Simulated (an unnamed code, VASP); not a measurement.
# Timings for KTlS2: r²SCAN

The system is a crystal of composition KTlS2. A relaxation of cell and atoms at the r²SCAN+rVV10 level (8 atoms, 4×4×4 k mesh) took 93 min in VASP, with 1 MPI rank on an AMD EPYC (Zen 5).

Starting cell: 8 atoms, space group I-42d, edges of 6.801 Å, angles of 115.2°, 115.2° and 98.6°, 29.47 Å³ per atom. Relaxation of cell and atoms, run with VASP 6.6.1. Settings: plane waves to 550 eV with PAW (K_sv, S, Tl_d); a 4×4×4 k mesh; no spin polarisation. r²SCAN+rVV10 took 93 min with 1 MPI rank on an AMD EPYC (Zen 5). Result: relaxed volume 28.90 Å³/atom, gap 1.25 eV.

The time of r²SCAN+rVV10 includes a first relaxation with PBE, which took 14 min.

Starting cell: 8 atoms, space group I-42d, edges of 7.718 Å, angles of 131.5°, 131.5° and 71.1°, 31.60 Å³ per atom. Relaxation of cell and atoms, computed with the unnamed code. Settings: plane waves to 420 eV with PAW; a 6×6×6 k mesh; no spin polarisation; PBEsol. Result: relaxed volume 29.47 Å³/atom, gap 1.00 eV.

Each step of the r²SCAN+rVV10 run was launched with `mpirun -np 1 vasp_std > vasp.out`.

Times are wall-clock times, each measured once on a shared host, where other jobs can slow it. Gaps are read on the k mesh, which can miss the band edges. The results hold for the settings shown, and need not be converged.
